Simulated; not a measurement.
# C2H9Si2: results and run times by method

C2H9Si2 (SMILES C[SiH][SiH2]C) has 13 atoms, and is taken here as neutral and with spin multiplicity 2. A run at the CCSD(T)/def2-TZVPP level (272 basis functions) took 18 s, on one NVIDIA H100 GPU and 2 threads of an AMD EPYC 7R13 (Zen 3). Every run below took under a minute.

Neighbour distances: Si–Si 2.33 Å, Si–C 1.88 Å, Si–H 1.49 Å, C–H 1.09 Å. Single points, run with an electronic-structure code. Settings: unrestricted. Each run used one NVIDIA H100 GPU and 2 threads of an AMD EPYC 7R13 (Zen 3).

| Method | Basis | Energy (hartree) | Correlation energy (hartree) | Dipole (D) | Wall time | Notes |
| --- | --- | --- | --- | --- | --- | --- |
| LDA | def2-TZVPP (272 functions) | −657.50206 | – | – | 7.0 s |  |
| revPBE-D4 | def2-TZVPP (272 functions) | −660.51457 | – | – | 6.5 s |  |
| B97M-V | def2-TZVPP (272 functions) | −660.48496 | – | – | 9.0 s |  |
| r²SCAN-D4 | def2-TZVPP (272 functions) | −660.52827 | – | 1.32 | 9.5 s | also forces |
| HSE06-D4 | def2-TZVPP (272 functions) | −660.27261 | – | – | 12 s |  |
| PBE0-D4 | def2-TZVPP (272 functions) | −660.29216 | – | – | 7.5 s |  |
| r²SCAN50-D4 | def2-TZVPP (272 functions) | −660.50828 | – | – | 4.8 s |  |
| PBE-QIDH | def2-TZVPP (272 functions) | −660.09978 | – | – | 6.5 s | 12 frozen orbitals |
| MP2 | def2-QZVPP (524 functions) | −659.52176 | −0.63009 | – | 9.5 s | 12 frozen orbitals |
| RPA@PBE | def2-TZVPP (272 functions) | −659.91154 | −1.09297 | – | 7.0 s | 12 frozen orbitals |
| CCSD(T) | def2-TZVPP (272 functions) | −659.55044 | −0.68037 | – | 18 s | 12 frozen orbitals |

No ratio to LDA/def2-TZVPP is drawn for the higher levels, because of different settings or searches for a lower state.

The CCSD(T)/def2-TZVPP run was launched with `dft run in.yaml --threads 2 --pin off --events-out ev --progress --plain --max-ram 32768MiB --backend cuda --devices 0, --max-vram 18GiB`.

Times are wall-clock times, each measured once on a host shared with other jobs, which makes it rough. Other jobs may have used the GPU too. The times of the program are those of a development build of December 2026. Unless noted, its times include a search for a lower state from other starts. Results belong to these settings; their convergence is not shown here.
